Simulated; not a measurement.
# Timings for C2H10N2Si2: r²SCAN, CCSD(T) and more

C2H10N2Si2 (SMILES C=C[SiH](N)N[SiH3]) has 16 atoms, and is taken here as neutral and with spin multiplicity 1. A run at the CCSD(T)/def2-SVP level (142 basis functions) took 11 s, on 2 threads of an Intel Xeon 6975P-C (Granite Rapids). Every run below took under a minute.

Neighbour distances include: Si–N 1.74 to 1.76 Å, Si–C 1.88 Å, C–C 1.35 Å, Si–H 1.50 to 1.51 Å. Single points, run with an electronic-structure code. Hardware for each run: 2 threads of an Intel Xeon 6975P-C (Granite Rapids).
- MP2 (def2-TZVPP, 348 functions; 14 frozen orbitals): 9.9 s; energy −769.49555 hartree, correlation energy −1.00083 hartree
- CCSD(T) (def2-SVP, 142 functions; 14 frozen orbitals): 11 s; energy −768.96598 hartree, correlation energy −0.90473 hartree

No ratio is drawn from the two times, since the runs differ in settings.

Another geometry was used too. Neighbour distances include: Si–N 1.72 to 1.74 Å, Si–C 1.88 Å, C–C 1.32 Å, Si–H 1.46 to 1.47 Å. Single point, computed with an electronic-structure code. Settings: def2-SVP (142 functions); no search from other starts. r²SCAN-D4 took 1.5 s on 2 threads of an Intel Xeon 6975P-C (Granite Rapids). Result: energy −770.27629 hartree, HOMO–LUMO gap 5.05 eV.

The CCSD(T)/def2-SVP run was launched with `dft run input.yaml --threads 2 --pin off --max-ram 5220MiB --events-out events.jsonl --progress --plain --runs-dir runs`.

Times are wall-clock times, each measured once on a host shared with other jobs, which makes it rough. The program was a development build of December 2026, and later builds may differ in speed. Unless noted, its times include a search for a lower state from other starts. The results hold for the settings shown, and need not be converged.
